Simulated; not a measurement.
The cost of calculations on SnHBr2Cl

SnHBr2Cl (SMILES [Cl][SnH]([Br])[Br]) has 5 atoms, and is taken here as neutral and with spin multiplicity 1. A run at the CCSD(T)/def2-TZVPP level (202 basis functions) finished in 2.8 min, on 4 threads of an Arm Neoverse V2. Every run below took under five minutes.

Neighbour distances: Sn–Br 2.45 Å, Sn–Cl 2.31 Å, Sn–H 1.69 Å. Single points, run with an electronic-structure code. Settings: core potential. Each run used 4 threads of an Arm Neoverse V2.

Method     Basis                       Energy (hartree)  Correlation energy (hartree)  HOMO–LUMO gap (eV)  Dipole (D)  Wall time  Notes
LDA        def2-TZVPP (202 functions)  −5814.62174       –                             4.00                –           1.2 s
revPBE-D4  def2-TZVPP (202 functions)  −5823.09490       –                             4.17                –           1.9 s
B97M-V     def2-TZVPP (202 functions)  −5822.52656       –                             4.85                –           9.0 s
r²SCAN-D4  def2-TZVPP (202 functions)  −5823.59133       –                             4.65                1.75        6.0 s      also forces
HSE06-D4   def2-TZVPP (202 functions)  −5822.83255       –                             5.53                –           4.2 s
PBE0-D4    def2-TZVPP (202 functions)  −5822.83289       –                             6.29                –           3.7 s
ωB97X-V    def2-TZVPP (202 functions)  −5823.00879       –                             10.71               –           8.5 s
PBE-QIDH   def2-TZVPP (202 functions)  −5821.93083       –                             –                   –           6.5 s      27 frozen orbitals
MP2        def2-QZVPP (360 functions)  −5820.46174       −1.91883                      –                   –           16 s       27 frozen orbitals
RPA@PBE    def2-TZVPP (202 functions)  −5819.91650       −1.55430                      –                   –           5.5 s      27 frozen orbitals
CCSD(T)    def2-TZVPP (202 functions)  −5819.53296       −1.10447                      –                   –           2.8 min    27 frozen orbitals

With matching settings and hardware, PBE-QIDH/def2-TZVPP took about 5.4 times as long as LDA/def2-TZVPP, RPA@PBE/def2-TZVPP about 4.6 times and CCSD(T)/def2-TZVPP about 140 times. No ratio to LDA/def2-TZVPP is drawn for r²SCAN-D4/def2-TZVPP or MP2/def2-QZVPP, since the runs differ in settings.

The CCSD(T)/def2-TZVPP run was launched with:
    dft run in.yaml --threads 4 --pin off --events-out ev --progress --plain --max-ram 10444MiB

Each time is the wall time of a single run on a host shared with other jobs, which makes it rough. The program was a development build of December 2026, and later builds may differ in speed. Unless noted, its times include a search for a lower state from other starts. Results belong to these settings; their convergence is not shown here.
